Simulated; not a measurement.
How long does r²SCAN take for CH2AlBGa?

CH2AlBGa (SMILES [AlH][B][CH][Ga]) has 6 atoms, and is taken here as neutral and with spin multiplicity 2. A run at the r²SCAN-D4/def2-SVP level (88 basis functions) finished in 2.9 s, on 2 threads of an Intel Xeon at 2.7 GHz. Every run below took under a minute.

Neighbour distances include: Ga–C 2.19 Å, Al–B 2.03 Å, B–C 1.37 Å, Al–H 1.71 Å. Single points, computed with an electronic-structure code. Settings: unrestricted. Each run used 2 threads of an Intel Xeon at 2.7 GHz.

Method     Basis                    Energy (hartree)  Wall time  Notes
r²SCAN-D4  def2-SVP (88 functions)  −2230.87700       2.9 s      no search from other starts
HF         STO-3G (39 functions)    −2202.74628       14 s

No ratio is drawn from the two times, since the runs differ in settings. ⟨S²⟩ of the unrestricted determinant reaches 1.92, against 0.75 for a pure spin state.

The r²SCAN-D4/def2-SVP run was launched with:
    dft run input.yaml --threads 2 --pin off --max-ram 4350MiB --events-out events.jsonl --progress --plain --runs-dir runs

Each time is the wall time of a single run on a shared host, where other jobs can slow it. The times of the program are those of a development build of December 2026. Unless noted, its times include a search for a lower state from other starts. Results belong to these settings; their convergence is not shown here.
